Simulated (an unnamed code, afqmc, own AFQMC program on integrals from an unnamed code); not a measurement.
The cost of calculations on WHCl2

WHCl2 has 4 atoms, and is taken here as neutral and with spin multiplicity 6, which need not be its ground state. A run at the CCSD(T)/def2-QZVPP level (251 basis functions) needed 60 s in the unnamed code, on one NVIDIA H100 GPU and 1 thread of an AMD EPYC 7R13 (Zen 3).

Neighbour distances: W–Cl 2.25 Å, W–H 1.72 Å. Single points, computed with the unnamed code. Settings: unrestricted; core potential.

Method    Basis                       Energy (hartree)  Correlation energy (hartree)  Wall time  Hardware                                           Notes
PBE       def2-TZVP (120 functions)   −987.67895        –                             28 s       1 thread, AMD EPYC 7R13 (Zen 3)
r²SCAN    def2-TZVP (120 functions)   −987.99843        –                             65 s       1 thread, AMD EPYC 7R13 (Zen 3)
B3LYP     def2-TZVP (120 functions)   −988.05949        –                             39 s       1 thread, AMD EPYC 7R13 (Zen 3)
PBE0      def2-TZVP (120 functions)   −987.70162        –                             21 s       1 thread, AMD EPYC 7R13 (Zen 3)
ωB97M-V   def2-TZVP (120 functions)   −987.86034        –                             23 s       1 thread, AMD EPYC 7R13 (Zen 3)
B2PLYP    def2-TZVP (120 functions)   −987.53663        –                             25 s       1 thread, AMD EPYC 7R13 (Zen 3)                    14 frozen orbitals
CCSD(T)   def2-TZVPP (154 functions)  −986.53891        −0.56454                      25 s       1 × NVIDIA H100 + 1 thread, AMD EPYC 7R13 (Zen 3)  14 frozen orbitals
CCSD(T)   def2-QZVPP (251 functions)  −986.61598        −0.61393                      60 s       1 × NVIDIA H100 + 1 thread, AMD EPYC 7R13 (Zen 3)  14 frozen orbitals
CCSDT(Q)  def2-SVP (73 functions)     −986.03335        −0.40048                      48 s       1 × NVIDIA H100 + 1 thread, AMD EPYC 7R13 (Zen 3)  14 frozen orbitals

No ratio to PBE/def2-TZVP is drawn for the higher levels, because of different hardware or settings or searches for a lower state.

The geometry is the same as above. Single point, computed with afqmc (an in-house AFQMC program). Settings: def2-SVP (73 functions); unrestricted; 21 correlated electrons; integrals made beforehand. AFQMC/HF (phaseless, with the HF trial state; statistical error 1.04 millihartree) result: energy −986.03834 hartree.

The CCSD(T)/def2-QZVPP run was launched with:
    dft run in.yaml --threads 1 --pin off --events-out ev --progress --plain --max-ram 16896MiB --backend cuda --devices 0, --max-vram 18GiB

Times are wall-clock times, each measured once on a host shared with other jobs, which makes it rough. Other jobs may have used the GPU too. The unnamed code was a development build of December 2026, and later builds may differ in speed. Unless noted, its times include a search for a lower state from other starts. Results belong to these settings; their convergence is not shown here.
